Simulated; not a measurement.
# What HF and r²SCAN cost for C3HCaF

C3HCaF has 6 atoms, and is taken here as neutral and with spin multiplicity 3, which need not be its ground state. A run at the r²SCAN-D4/def2-SVP level (85 basis functions) took 3.0 s, on 1 thread of an Intel Xeon 6975P-C (Granite Rapids). Every run below took under ten seconds.

Neighbour distances include: Ca–F 2.24 Å, Ca–C 2.34 Å, C–F 1.49 Å, C–C 1.22 to 1.35 Å. Single points, run with an electronic-structure code. Settings: unrestricted. Hardware for each run: 1 thread of an Intel Xeon 6975P-C (Granite Rapids).

| Method | Basis | Energy (hartree) | Wall time | Notes |
| --- | --- | --- | --- | --- |
| r²SCAN-D4 | def2-SVP (85 functions) | −891.80959 | 3.0 s | no search from other starts |
| HF | STO-3G (34 functions) | −880.64277 | 0.26 s |  |

No cost ratio is given, since the runs differ in settings. ⟨S²⟩ of the unrestricted determinant reaches 2.45, against 2.00 for a pure spin state.

The r²SCAN-D4/def2-SVP run was launched with `dft run input.yaml --threads 1 --pin off --max-ram 2610MiB --events-out events.jsonl --progress --plain --runs-dir runs`.

Each time is the wall time of a single run on a shared host, where other jobs can slow it. The program was a development build of December 2026, and later builds may differ in speed. Unless noted, its times include a search for a lower state from other starts. Results belong to these settings; their convergence is not shown here.
